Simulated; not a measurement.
# What r²SCAN and CCSD(T) cost for C6H8O

C6H8O (SMILES CC1=CCC(=O)C1) has 15 atoms, and is taken here as neutral and with spin multiplicity 1. A run at the CCSD(T)/def2-SVP level (138 basis functions) needed 84 s, on 2 threads of an Intel Xeon at 2.5 GHz (Skylake/Cascade Lake). Every run below took under five minutes.

Neighbour distances: C–O 1.20 Å, C–C 1.35 to 1.54 Å, C–H 1.09 to 1.11 Å. Single points, computed with an electronic-structure code. Each run used 2 threads of an Intel Xeon at 2.5 GHz (Skylake/Cascade Lake).

| Method | Basis | Energy (hartree) | Correlation energy (hartree) | Wall time | Notes |
| --- | --- | --- | --- | --- | --- |
| MP2 | def2-TZVPP (329 functions) | −308.03550 | −1.20233 | 45 s | 7 frozen orbitals |
| CCSD(T) | def2-SVP (138 functions) | −307.56771 | −1.07874 | 84 s | 7 frozen orbitals |

No cost ratio is given, since the runs differ in settings.

Another geometry was used too. Neighbour distances: C–O 1.20 Å, C–C 1.33 to 1.52 Å, C–H 1.08 to 1.09 Å. Single point, computed with an electronic-structure code. Settings: def2-SVP (138 functions); no search from other starts. r²SCAN-D4 took 5.4 s on 2 threads of an Intel Xeon at 2.5 GHz (Skylake/Cascade Lake). Result: energy −308.25532 hartree, HOMO–LUMO gap 4.45 eV.

The CCSD(T)/def2-SVP run was launched with `dft run input.yaml --threads 2 --pin off --max-ram 5220MiB --events-out events.jsonl --progress --plain --runs-dir runs`.

Each time is the wall time of a single run on a host shared with other jobs, which makes it rough. The times of the program are those of a development build of December 2026. Unless noted, its times include a search for a lower state from other starts. Results belong to these settings; their convergence is not shown here.
